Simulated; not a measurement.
# How long does CCSD(T) take for PdH?

PdH has 2 atoms, and is taken here as neutral and with spin multiplicity 2. A run at the CCSD(T)/def2-QZVPP level (118 basis functions) took 14 s, on one NVIDIA H100 GPU and 2 threads of an AMD EPYC 7R13 (Zen 3). Every run below took under a minute.

Neighbour distances: Pd–H 1.53 Å. Single points, run with an electronic-structure code. Settings: unrestricted; core potential.

| Method | Basis | Energy (hartree) | Correlation energy (hartree) | Wall time | Hardware | Notes |
| --- | --- | --- | --- | --- | --- | --- |
| PBE | def2-SVP (36 functions) | −128.44589 | – | 2.2 s | 1 thread, AMD EPYC 7R13 (Zen 3) |  |
| r²SCAN | def2-SVP (36 functions) | −128.46820 | – | 2.5 s | 1 thread, AMD EPYC 7R13 (Zen 3) |  |
| HF | def2-SVP (36 functions) | −127.55827 | – | 0.58 s | 1 thread, AMD EPYC 7R13 (Zen 3) |  |
| B3LYP | def2-SVP (36 functions) | −128.47893 | – | 1.2 s | 1 thread, AMD EPYC 7R13 (Zen 3) |  |
| HSE06 | def2-SVP (36 functions) | −128.41565 | – | 1.5 s | 1 thread, AMD EPYC 7R13 (Zen 3) |  |
| ωB97M-V | def2-SVP (36 functions) | −128.34278 | – | 5.5 s | 1 thread, AMD EPYC 7R13 (Zen 3) |  |
| B2PLYP | def2-SVP (36 functions) | −128.20483 | – | 1.7 s | 1 thread, AMD EPYC 7R13 (Zen 3) | 4 frozen orbitals |
| RPA@PBE | def2-SVP (36 functions) | −127.89046 | −0.35669 | 3.0 s | 1 thread, AMD EPYC 7R13 (Zen 3) | 4 frozen orbitals |
| CCSD(T) | def2-SVP (36 functions) | −127.80404 | −0.24576 | 5.5 s | 1 thread, AMD EPYC 7R13 (Zen 3) | 4 frozen orbitals |
| CCSD(T) | def2-QZVPP (118 functions) | −127.99215 | −0.39855 | 14 s | 1 × NVIDIA H100 + 2 threads, AMD EPYC 7R13 (Zen 3) | 4 frozen orbitals |
| CCSDT(Q) | def2-SVP (36 functions) | −127.80421 | −0.24594 | 14 s | 1 thread, AMD EPYC 7R13 (Zen 3) | 4 frozen orbitals |
| CCSDTQ | def2-SVP (36 functions) | −127.80427 | −0.24599 | 47 s | 1 × NVIDIA H100 + 2 threads, AMD EPYC 7R13 (Zen 3) | 4 frozen orbitals |

No ratio to PBE/def2-SVP is drawn for the higher levels, because of different hardware or settings or searches for a lower state. CCSDTQ/def2-SVP lies 0.23 millihartree below CCSD(T)/def2-SVP. The T1 diagnostic reaches 0.049, so coupled cluster is less dependable here than usual.

The CCSD(T)/def2-QZVPP run was launched with `dft run in.yaml --threads 2 --pin off --events-out ev --progress --plain --max-ram 24576MiB --backend cuda --devices 0, --max-vram 18GiB`.

Each time is the wall time of a single run on a shared host, where other jobs can slow it. Other jobs may have used the GPU too. The program was a development build of December 2026, and later builds may differ in speed. Unless noted, its times include a search for a lower state from other starts. Results belong to these settings; their convergence is not shown here.
